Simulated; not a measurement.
# YCo3 at 2 levels of theory: results, times and hardware

The system is a crystal of composition YCo3. A relaxation of cell and atoms at the r²SCAN level (4 atoms, 12×12×12 k mesh) needed 5.1 min, on 1 thread of an Arm Neoverse V2.

Starting cell: 4 atoms, space group Pm-3m, edges of 3.899 Å, angles of 90°, 14.81 Å³ per atom. Relaxation of cell and atoms, run with an electronic-structure code. Further output: populations. Settings: plane waves to 500 eV with PAW; a 12×12×12 k mesh; spin-polarised. r²SCAN took 5.1 min on 1 thread of an Arm Neoverse V2. Result: relaxed volume 14.66 Å³/atom, no gap, net moment 3.76 μB.

Starting cell: 4 atoms, space group Pm-3m, edges of 3.883 Å, angles of 90°, 14.64 Å³ per atom. Relaxation of cell and atoms, computed with an electronic-structure code. Further output: populations. Settings: plane waves to 420 eV with PAW; a 12×12×12 k mesh; spin-polarised. PBE took 57 s on 1 thread of an Intel Xeon 6975P-C (Granite Rapids). Result: relaxed volume 14.49 Å³/atom, no gap, net moment 3.49 μB.

The r²SCAN run was launched with `dft run input.yaml --threads 1 --pin off --max-ram 2560MiB --backend cpu --events-out ev --progress --plain --runs-dir out`.

Times are wall-clock times, each measured once on a shared host, where other jobs can slow it. The times of the program are those of a development build of December 2026. With spin, its times can include a search for a lower state. Some runs may not have reached the lowest state. The results hold for the settings shown, and need not be converged.
